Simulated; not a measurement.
# The cost of calculations on CuIn31O47

The system is a supercell of composition CuIn31O47 with a charge of +1 per cell. A run at the r²SCAN level (79 atoms, 1×1×1 k mesh) took 5.5 s, on one NVIDIA H100 GPU and 4 threads of an AMD EPYC 7R13 (Zen 3). Every run below took under ten seconds.

Cell: 79 atoms, edges of 10.289 Å, angles of 90°, 13.79 Å³ per atom. Single points with forces, computed with an electronic-structure code. Settings: a 1×1×1 k mesh; spin-polarised; total moment held. Each one ran with one NVIDIA H100 GPU and 4 threads of an AMD EPYC 7R13 (Zen 3).

| Method | Basis | Gap (eV) | Largest force (eV/Å) | Net moment (μB) | Wall time | Notes |
| --- | --- | --- | --- | --- | --- | --- |
| PBE | PAW (an earlier set), 420 eV | 0.04 | 0.040 | 1.00 | 2.5 s | started from an earlier run |
| r²SCAN | PAW (an earlier set), 500 eV | 0.07 | 0.595 | 1.00 | 5.5 s |  |

No ratio is drawn from the two times, since the runs differ in settings.

Times are wall-clock times, each measured once on a shared host, where other jobs can slow it. Other jobs may have used the GPU too. The times of the program are those of a development build of December 2026. With spin, its times can include a search for a lower state. Gaps lie between the cell's highest filled and lowest empty level on the k mesh. The results hold for the settings shown, and need not be converged.
